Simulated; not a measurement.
# The cost of calculations on ZnTl2

The system is a periodic cell of composition ZnTl2. A run at the r²SCAN level (6 atoms, 6×6×8 k mesh) took 34 s, on 1 thread of an Intel Xeon 6975P-C (Granite Rapids). Every run below took under five minutes.

Cell: 6 atoms, edges of 4.975, 6.937 and 4.933 Å, angles of 90°, 28.38 Å³ per atom. Single points with forces and stress, computed with an electronic-structure code. Settings: a 6×6×8 k mesh; no spin polarisation. Each one ran with 1 thread of an Intel Xeon 6975P-C (Granite Rapids).
- PBE (plane waves to 420 eV with PAW; also bands on a path, DOS, Bader charges, populations and fields on a grid): 94 s; no gap, pressure 0.0 GPa, largest force 0.002 eV/Å
- r²SCAN (plane waves to 500 eV with PAW): 34 s; no gap, pressure −1.8 GPa, largest force 0.006 eV/Å

No ratio is drawn from the two times, since the runs differ in settings.

The r²SCAN run was launched with `dft run input.yaml --threads 1 --pin off --max-ram 2560MiB --backend cpu --events-out ev --progress --plain --runs-dir out`.

Each time is the wall time of a single run on a host shared with other jobs, which makes it rough. The times of the program are those of a development build of December 2026. The results hold for the settings shown, and need not be converged.
